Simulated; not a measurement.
# What LDA and CCSD(T) cost for C4H7F3

C4H7F3 (SMILES CC(F)C(F)CF) has 14 atoms, and is taken here as neutral and with spin multiplicity 1. A run at the CCSD(T)/def2-SVP level (133 basis functions) took 23 s, on 4 threads of an Arm Neoverse V2.

Neighbour distances: C–F 1.38 to 1.39 Å, C–C 1.50 to 1.52 Å, C–H 1.09 to 1.10 Å. Single points, computed with an electronic-structure code. Each run used 4 threads of an Arm Neoverse V2.

| Method | Basis | Energy (hartree) | Correlation energy (hartree) | HOMO–LUMO gap (eV) | Dipole (D) | Wall time | Notes |
| --- | --- | --- | --- | --- | --- | --- | --- |
| LDA | def2-TZVPP (315 functions) | −452.98986 | – | 7.90 | – | 1.6 s |  |
| BLYP-D4 | def2-TZVPP (315 functions) | −456.26776 | – | 7.97 | – | 2.6 s |  |
| B97M-V | def2-TZVPP (315 functions) | −456.25161 | – | 8.79 | – | 13 s |  |
| r²SCAN-D4 | def2-TZVPP (315 functions) | −456.13980 | – | 8.85 | 1.55 | 6.5 s | also forces |
| HSE06-D4 | def2-TZVPP (315 functions) | −455.86621 | – | 9.80 | – | 4.4 s |  |
| PBE0-D4 | def2-TZVPP (315 functions) | −455.88825 | – | 10.59 | – | 4.0 s |  |
| ωB97X-V | def2-TZVPP (315 functions) | −456.21647 | – | 14.95 | – | 10 s |  |
| PBE-QIDH | def2-TZVPP (315 functions) | −455.82384 | – | – | – | 8.5 s | 7 frozen orbitals |
| MP2 | def2-TZVPP (315 functions) | −455.47511 | −1.42371 | – | – | 6.0 s | 7 frozen orbitals |
| RPA@PBE | def2-TZVPP (315 functions) | −456.20829 | −2.23661 | – | – | 8.5 s | 7 frozen orbitals |
| CCSD(T) | def2-SVP (133 functions) | −454.69024 | −1.18705 | – | – | 23 s | 7 frozen orbitals |

With matching settings and hardware, PBE-QIDH/def2-TZVPP took about 5.3 times as long as LDA/def2-TZVPP, MP2/def2-TZVPP about 3.8 times and RPA@PBE/def2-TZVPP about 5.3 times. No ratio to LDA/def2-TZVPP is drawn for r²SCAN-D4/def2-TZVPP or CCSD(T)/def2-SVP, since the runs differ in settings.

The CCSD(T)/def2-SVP run was launched with `dft run in.yaml --threads 4 --pin off --events-out ev --progress --plain --max-ram 11315MiB`.

Each time is the wall time of a single run on a host shared with other jobs, which makes it rough. The program was a development build of December 2026, and later builds may differ in speed. Unless noted, its times include a search for a lower state from other starts. The results hold for the settings shown, and need not be converged.
